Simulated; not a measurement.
What r²SCAN and CCSD(T) cost for Si3H8S2

Si3H8S2 (SMILES [SiH3][SiH](S)[SiH2]S) has 13 atoms, and is taken here as neutral and with spin multiplicity 1. A run at the CCSD(T)/def2-SVP level (130 basis functions) needed 7.8 s, on 2 threads of an Intel Xeon 6975P-C (Granite Rapids).

Neighbour distances: Si–S 2.17 Å, Si–Si 2.35 Å, S–H 1.35 Å, Si–H 1.49 to 1.50 Å. Single points, run with an electronic-structure code. Hardware for each run: 2 threads of an Intel Xeon 6975P-C (Granite Rapids).

Method   Basis                       Energy (hartree)  Correlation energy (hartree)  Wall time  Notes
MP2      def2-TZVPP (322 functions)  −1667.36184       −0.73106                      8.4 s      25 frozen orbitals
CCSD(T)  def2-SVP (130 functions)    −1666.71308       −0.67004                      7.8 s      25 frozen orbitals

No ratio is drawn from the two times, since the runs differ in settings.

Another geometry was used too. Neighbour distances: Si–S 2.16 to 2.18 Å, Si–Si 2.33 to 2.34 Å, S–H 1.32 Å, Si–H 1.46 to 1.47 Å. Single point, computed with an electronic-structure code. Settings: def2-SVP (130 functions); no search from other starts. r²SCAN-D4 took 1.6 s on 2 threads of an Intel Xeon 6975P-C (Granite Rapids). Result: energy −1669.06222 hartree, HOMO–LUMO gap 4.43 eV.

The CCSD(T)/def2-SVP run was launched with:
    dft run input.yaml --threads 2 --pin off --max-ram 5220MiB --events-out events.jsonl --progress --plain --runs-dir runs

Times are wall-clock times, each measured once on a host shared with other jobs, which makes it rough. The times of the program are those of a development build of December 2026. Unless noted, its times include a search for a lower state from other starts. The results hold for the settings shown, and need not be converged.
